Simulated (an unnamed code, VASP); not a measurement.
Ga2BAs3 at 3 levels of theory: results, times and hardware

The system is a crystal of composition Ga2BAs3. A run at the HSE06 level (6 atoms, 6×6×2 k mesh) finished in 84 s in the unnamed code, on 4 threads of an Arm Neoverse V2.

Cell: 6 atoms, space group P3m1, edges of 3.809, 3.809 and 9.414 Å, angles of 90°, 90° and 120°, 19.71 Å³ per atom. Single points with forces, stress, bands on a path and fields on a grid, computed with the unnamed code. Settings: no spin polarisation. Each run used 4 threads of an Arm Neoverse V2.

Method  Basis        k mesh   Gap (eV)  Pressure (GPa)  Largest force (eV/Å)  Wall time
PBE     PAW, 420 eV  12×12×4  0.12      2.6             0.180                 13 s
r²SCAN  PAW, 500 eV  12×12×4  0.34      0.0             0.004                 23 s
HSE06   PAW, 420 eV  6×6×2    0.78      0.2             0.139                 84 s

No ratio to PBE is drawn for r²SCAN or HSE06, since the runs differ in settings.

The cell is the same as above. Single points with forces and stress, run with VASP 6.6.1. Settings: plane waves to 520 eV with PAW (As, B, Ga_d); no spin polarisation.

Method  k mesh   Gap (eV)  Pressure (GPa)  Largest force (eV/Å)  Notes
PBE     12×12×4  0.11      2.8             0.181
r²SCAN  12×12×4  0.34      0.1             0.018
HSE06   6×6×2    0.78      0.0             0.129                 PRECFOCK = Fast

From PBE to r²SCAN the gap goes from 0.11 to 0.34 eV.

Starting cell: 6 atoms, space group P3m1, edges of 3.848, 3.848 and 9.523 Å, angles of 90°, 90° and 120°, 20.35 Å³ per atom. Relaxation of cell and atoms, computed with the unnamed code. Further output: fields on a grid. Settings: plane waves to 500 eV with PAW; a 12×12×4 k mesh; no spin polarisation. r²SCAN took 88 s on 4 threads of an Arm Neoverse V2. Result: relaxed volume 19.71 Å³/atom, gap 0.34 eV.

The HSE06 (unnamed code) run was launched with:
    dft run input.yaml --threads 4 --pin off --max-ram 6451MiB --backend cpu --events-out ev --progress --plain --runs-dir out

Each time is the wall time of a single run on a host shared with other jobs, which makes it rough. The unnamed code was a development build of December 2026, and later builds may differ in speed. Gaps are read on the k mesh, which can miss the band edges. The results hold for the settings shown, and need not be converged.
